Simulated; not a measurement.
# What PBE0 and CCSD(T) cost for InAlSiNH3

InAlSiNH3 has 7 atoms, and is taken here as neutral and with spin multiplicity 1. A run at the CCSD(T)/def2-SVP level (91 basis functions) finished in 18 s, on 1 thread of an AMD EPYC (Zen 3).

Neighbour distances include: In–N 2.19 Å, Al–Si 2.64 Å, Si–N 1.71 Å, Al–N 1.92 Å. Single points, computed with an electronic-structure code. Settings: core potential. Hardware for each run: 1 thread of an AMD EPYC (Zen 3).

| Method | Basis | Energy (hartree) | Correlation energy (hartree) | HOMO–LUMO gap (eV) | Dipole (D) | Wall time | Notes |
| --- | --- | --- | --- | --- | --- | --- | --- |
| PBE0 | def2-TZVPD (206 functions) | −778.38352 | – | 4.62 | 3.81 | 32 s | also forces |
| MP2 | def2-TZVPP (207 functions) | −777.00418 | −0.67266 | – | – | 25 s | 15 frozen orbitals |
| CCSD(T) | def2-SVP (91 functions) | −776.52612 | −0.45277 | – | – | 18 s | 15 frozen orbitals |

No ratio to PBE0/def2-TZVPD is drawn for MP2/def2-TZVPP or CCSD(T)/def2-SVP, since the runs differ in settings.

The CCSD(T)/def2-SVP run was launched with `dft run input.yaml --threads 1 --pin off --max-ram 2610MiB --events-out events.jsonl --progress --plain --runs-dir runs`.

Each time is the wall time of a single run on a host shared with other jobs, which makes it rough. The times of the program are those of a development build of December 2026. Unless noted, its times include a search for a lower state from other starts. The results hold for the settings shown, and need not be converged.
